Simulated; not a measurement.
# BaCoS2 at 2 levels of theory: results, times and hardware

The system is a crystal of composition BaCoS2. A run at the r²SCAN level (8 atoms, 5×5×3 k mesh) finished in 7.4 min, on 1 thread of an Intel Xeon Platinum 8375C (Ice Lake), building on an earlier run.

Starting cell: 8 atoms, space group P4/nmm, edges of 4.404, 4.404 and 8.938 Å, angles of 90°, 21.67 Å³ per atom. Relaxation of cell and atoms, run with an electronic-structure code. Further output: populations. Settings: plane waves to 420 eV with PAW; an 8×8×4 k mesh; spin-polarised. PBE took 29 min on 1 thread of an Intel Xeon at 2.5 GHz (Skylake/Cascade Lake). Result: relaxed volume 21.57 Å³/atom, no gap.

Another cell: 8 atoms, space group P4/nmm, edges of 4.637, 4.637 and 9.077 Å, angles of 90°, 24.39 Å³ per atom. Single point with forces, stress, bands on a path, DOS, Bader charges, populations and fields on a grid, run with an electronic-structure code. Settings: plane waves to 500 eV with PAW; a 5×5×3 k mesh; spin-polarised; symmetry off; started from an earlier run. r²SCAN took 7.4 min on 1 thread of an Intel Xeon Platinum 8375C (Ice Lake). Result: no gap, pressure −2.6 GPa, net moment 5.66 μB.

The r²SCAN run was launched with `dft run input.yaml --threads 1 --pin off --max-ram 2560MiB --backend cpu --events-out ev --progress --plain --runs-dir out`.

Times are wall-clock times, each measured once on a shared host, where other jobs can slow it. The program was a development build of December 2026, and later builds may differ in speed. With spin, its times can include a search for a lower state. Results belong to these settings; their convergence is not shown here.
